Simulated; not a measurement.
# What HF and r²SCAN cost for C2HAlLi

C2HAlLi has 5 atoms, and is taken here as neutral and with spin multiplicity 2. A run at the r²SCAN-D4/def2-SVP level (60 basis functions) needed 1.9 s, on 2 threads of an Arm Neoverse V1.

Neighbour distances include: Al–C 1.94 Å, Li–Al 2.94 Å, C–C 1.25 Å, Li–C 1.90 to 2.21 Å. Single points, run with an electronic-structure code. Settings: unrestricted. Hardware for each run: 2 threads of an Arm Neoverse V1.

| Method | Basis | Energy (hartree) | Wall time | Notes |
| --- | --- | --- | --- | --- |
| r²SCAN-D4 | def2-SVP (60 functions) | −326.42067 | 1.9 s | no search from other starts |
| HF | STO-3G (25 functions) | −321.58651 | 0.22 s |  |

No cost ratio is given, since the runs differ in settings. ⟨S²⟩ of the unrestricted determinant reaches 0.94, against 0.75 for a pure spin state.

The r²SCAN-D4/def2-SVP run was launched with `dft run input.yaml --threads 2 --pin off --max-ram 4350MiB --events-out events.jsonl --progress --plain --runs-dir runs`.

Times are wall-clock times, each measured once on a host shared with other jobs, which makes it rough. The program was a development build of December 2026, and later builds may differ in speed. Unless noted, its times include a search for a lower state from other starts. The results hold for the settings shown, and need not be converged.
